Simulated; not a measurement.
# CFSi: results and run times by method

CFSi (SMILES FC#[Si-]) has 3 atoms, and is taken here with a charge of −1 and with spin multiplicity 1. A run at the CCSD(T)/def2-TZVPPD level (125 basis functions) finished in 24 s, on 1 thread of an Intel Xeon at 2.5 GHz (Skylake/Cascade Lake).

Neighbour distances: Si–C 1.65 Å, C–F 1.36 Å. Single points, computed with an electronic-structure code. Hardware for each run: 1 thread of an Intel Xeon at 2.5 GHz (Skylake/Cascade Lake).

| Method | Basis | Energy (hartree) | Correlation energy (hartree) | HOMO–LUMO gap (eV) | Wall time | Notes |
| --- | --- | --- | --- | --- | --- | --- |
| PBE0 | def2-TZVPD (120 functions) | −427.16590 | – | 4.52 | 8.2 s | also forces |
| CCSD(T) | def2-TZVPPD (125 functions) | −426.75749 | −0.56962 | – | 24 s | 7 frozen orbitals |

No ratio is drawn from the two times, since the runs differ in settings. A busy host probably lengthened the runs of PBE0/def2-TZVPD and CCSD(T)/def2-TZVPPD.

Another geometry was used too. Neighbour distances: Si–C 1.70 Å, C–F 1.48 Å. Single point, computed with an electronic-structure code. Settings: def2-SVPD (67 functions); no search from other starts. r²SCAN-D4 took 6.2 s on 1 thread of an Intel Xeon at 2.5 GHz (Skylake/Cascade Lake). Result: energy −427.06122 hartree.

A busy host probably lengthened the run of r²SCAN-D4.

The CCSD(T)/def2-TZVPPD run was launched with `dft run input.yaml --threads 1 --pin off --max-ram 2610MiB --events-out events.jsonl --progress --plain --runs-dir runs`.

Times are wall-clock times, each measured once on a host shared with other jobs, which makes it rough. The program was a development build of December 2026, and later builds may differ in speed. Unless noted, its times include a search for a lower state from other starts. Results belong to these settings; their convergence is not shown here.
